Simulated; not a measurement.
# Timings for CH8ClSi3: HF and r²SCAN

CH8ClSi3 (SMILES C[SiH2][Si+]([SiH3])Cl) has 13 atoms, and is taken here with a charge of +1 and with spin multiplicity 1. A run at the r²SCAN-D4/def2-SVP level (126 basis functions) needed 1.4 s, on 2 threads of an Intel Xeon 6975P-C (Granite Rapids).

Neighbour distances include: Si–Cl 2.00 Å, Si–Si 2.39 to 2.41 Å, Si–C 1.90 Å, Si–H 1.47 Å. Single points, run with an electronic-structure code. Hardware for each run: 2 threads of an Intel Xeon 6975P-C (Granite Rapids).

| Method | Basis | Energy (hartree) | HOMO–LUMO gap (eV) | Wall time | Notes |
| --- | --- | --- | --- | --- | --- |
| r²SCAN-D4 | def2-SVP (126 functions) | −1370.76246 | 2.78 | 1.4 s | no search from other starts |
| HF | STO-3G (49 functions) | −1353.35633 | – | 0.18 s |  |

No ratio is drawn from the two times, since the runs differ in settings.

The r²SCAN-D4/def2-SVP run was launched with `dft run input.yaml --threads 2 --pin off --max-ram 4350MiB --events-out events.jsonl --progress --plain --runs-dir runs`.

Times are wall-clock times, each measured once on a shared host, where other jobs can slow it. The times of the program are those of a development build of December 2026. Unless noted, its times include a search for a lower state from other starts. Results belong to these settings; their convergence is not shown here.
